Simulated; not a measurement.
# The cost of calculations on Al34CN36

The system is a supercell of composition Al34CN36 with a charge of −1 per cell. A run at the HSE06 level (71 atoms, 1×1×1 shifted k mesh) needed 5.3 min, on 8 threads of an Intel Xeon Platinum 8259CL (Cascade Lake), building on an earlier run. Every run below took under ten minutes.

Cell: 71 atoms, edges of 9.389, 9.389 and 10.035 Å, angles of 90°, 90° and 120°, 10.79 Å³ per atom. Single points with forces, computed with an electronic-structure code. Settings: a 1×1×1 shifted k mesh; spin-polarised; total moment held. Each one ran with 8 threads of an Intel Xeon Platinum 8259CL (Cascade Lake).
- PBE (plane waves to 420 eV with PAW (an earlier set); started from an earlier run): 9.3 s; gap 0.20 eV, largest force 0.020 eV/Å, net moment 1.00 μB
- r²SCAN (plane waves to 500 eV with PAW (an earlier set)): 45 s; gap 0.22 eV, largest force 0.299 eV/Å, net moment 1.00 μB
- HSE06 (plane waves to 420 eV with PAW (an earlier set); started from an earlier run; also populations, field gradients and analysis of states): 5.3 min; gap 0.64 eV, largest force 0.697 eV/Å, net moment 1.00 μB

No ratio to PBE is drawn for r²SCAN or HSE06, since the runs differ in settings. From PBE to HSE06 the gap goes from 0.20 to 0.64 eV. At one k point in this cell, the results of HSE06 may be off.

The HSE06 run was launched with `dft run input.yaml --threads 8 --pin off --max-ram 19783MiB --backend cpu --events-out ev --progress --plain --runs-dir out`.

Each time is the wall time of a single run on a host shared with other jobs, which makes it rough. The times of the program are those of a development build of December 2026. With spin, its times can include a search for a lower state. Gaps lie between the cell's highest filled and lowest empty level on the k mesh. The 1×1×1 mesh is coarse, and a denser one would cost more. Results belong to these settings; their convergence is not shown here.
